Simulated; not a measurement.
# Timings for CH4AlPSi: HF and r²SCAN

CH4AlPSi has 8 atoms, and is taken here as neutral and with spin multiplicity 1. A run at the r²SCAN-D4/def2-SVP level (88 basis functions) took 1.4 s, on 1 thread of an Intel Xeon 6975P-C (Granite Rapids). Every run below took under ten seconds.

Neighbour distances include: Si–P 2.12 Å, Al–P 2.28 Å, Al–Si 2.78 Å, Si–C 1.76 Å. Single points, computed with an electronic-structure code. Hardware for each run: 1 thread of an Intel Xeon 6975P-C (Granite Rapids).

| Method | Basis | Energy (hartree) | Wall time | Notes |
| --- | --- | --- | --- | --- |
| r²SCAN-D4 | def2-SVP (88 functions) | −913.29491 | 1.4 s | no search from other starts |
| HF | STO-3G (36 functions) | −901.05939 | 0.16 s |  |

No cost ratio is given, since the runs differ in settings.

The r²SCAN-D4/def2-SVP run was launched with `dft run input.yaml --threads 1 --pin off --max-ram 2610MiB --events-out events.jsonl --progress --plain --runs-dir runs`.

Each time is the wall time of a single run on a host shared with other jobs, which makes it rough. The times of the program are those of a development build of December 2026. Unless noted, its times include a search for a lower state from other starts. The results hold for the settings shown, and need not be converged.
